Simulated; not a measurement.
Timings for NbNHCl2F: LDA, CCSD(T) and more

NbNHCl2F (SMILES [NH]=[Nb]([F])([Cl])[Cl]) has 6 atoms, and is taken here as neutral and with spin multiplicity 1. A run at the CCSD(T)/def2-TZVPP level (216 basis functions) took 84 s, on 4 threads of an Intel Xeon Platinum 8488C (Sapphire Rapids). Every run below took under five minutes.

Neighbour distances: Nb–Cl 2.29 Å, Nb–F 1.86 Å, Nb–N 1.73 Å, N–H 1.01 Å. Single points, run with an electronic-structure code. Settings: core potential. Each one ran with 4 threads of an Intel Xeon Platinum 8488C (Sapphire Rapids).

Method      Basis                       Energy (hartree)  Correlation energy (hartree)  HOMO–LUMO gap (eV)  Dipole (D)  Wall time  Notes
LDA         def2-TZVPP (216 functions)  −1128.77775       –                             4.05                –           0.90 s
BLYP-D4     def2-TZVPP (216 functions)  −1132.89901       –                             4.05                –           1.4 s
B97M-V      def2-TZVPP (216 functions)  −1132.64992       –                             4.55                –           4.3 s
r²SCAN-D4   def2-TZVPP (216 functions)  −1132.83299       –                             4.48                1.39        3.0 s      also forces
HSE06-D4    def2-TZVPP (216 functions)  −1132.42733       –                             5.43                –           2.2 s
PBE0        def2-TZVPP (216 functions)  −1132.44392       –                             –                   –           1.9 s
r²SCAN0-D4  def2-TZVPP (216 functions)  −1132.74180       –                             6.47                –           3.5 s
B2PLYP      def2-TZVPP (216 functions)  −1132.49152       –                             –                   –           3.8 s      12 frozen orbitals
MP2         def2-QZVPP (365 functions)  −1131.62878       −1.43767                      –                   –           10 s       12 frozen orbitals
RPA@PBE     def2-TZVPP (216 functions)  −1132.02554       −1.95716                      –                   –           3.1 s      12 frozen orbitals
CCSD(T)     def2-TZVPP (216 functions)  −1131.52644       −1.37268                      –                   –           84 s       12 frozen orbitals

On like hardware and at like settings, B2PLYP/def2-TZVPP took about 2.8 times as long as BLYP-D4/def2-TZVPP, RPA@PBE/def2-TZVPP about 2.3 times and CCSD(T)/def2-TZVPP about 62 times. No ratio to BLYP-D4/def2-TZVPP is drawn for r²SCAN-D4/def2-TZVPP or MP2/def2-QZVPP, since the runs differ in settings.

The CCSD(T)/def2-TZVPP run was launched with:
    dft run in.yaml --threads 4 --pin off --events-out ev --progress --plain --max-ram 10444MiB

Times are wall-clock times, each measured once on a host shared with other jobs, which makes it rough. The times of the program are those of a development build of December 2026. Unless noted, its times include a search for a lower state from other starts. The results hold for the settings shown, and need not be converged.
